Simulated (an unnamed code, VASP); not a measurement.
# How long does HSE06 take for Li16Nb16O48F?

The system is a supercell of composition Li16Nb16O48F with a charge of −1 per cell. A run at the HSE06 level (81 atoms, 1×1×1 k mesh) needed 51 s in the unnamed code, on 8 threads of an Intel Xeon 6975P-C (Granite Rapids), building on an earlier run.

Cell: 81 atoms, edges of 11.101 Å, angles of 55.7°, 10.76 Å³ per atom. Single points with forces, computed with the unnamed code. Settings: a 1×1×1 k mesh; no spin polarisation. Each run used 8 threads of an Intel Xeon 6975P-C (Granite Rapids).

| Method | Basis | Gap (eV) | Largest force (eV/Å) | Wall time | Notes |
| --- | --- | --- | --- | --- | --- |
| PBE | PAW (an earlier set), 420 eV | 3.36 | 0.024 | 2.6 s | started from an earlier run |
| r²SCAN | PAW (an earlier set), 500 eV | 3.77 | 0.184 | 7.3 s |  |
| HSE06 | PAW (an earlier set), 420 eV | 4.87 | 0.511 | 51 s | started from an earlier run; also populations and analysis of states |

No ratio to PBE is drawn for r²SCAN or HSE06, since the runs differ in settings. The gap is 1.51 eV wider with HSE06 than with PBE.

The cell is the same as above. Single point with forces and stress, computed with VASP 6.6.1. Settings: plane waves to 720 eV with PAW (F, Li_sv, Nb_sv, O); a 1×1×1 k mesh; no spin polarisation. Result: largest force 0.172 eV/Å.

The HSE06 run was launched with `dft run input.yaml --threads 8 --pin off --max-ram 18841MiB --backend cpu --events-out ev --progress --plain --runs-dir out`.

Times are wall-clock times, each measured once on a shared host, where other jobs can slow it. The times of the unnamed code are those of a development build of December 2026. Gaps lie between the cell's highest filled and lowest empty level on the k mesh. The 1×1×1 mesh is coarse, and a denser one would cost more. Results belong to these settings; their convergence is not shown here.
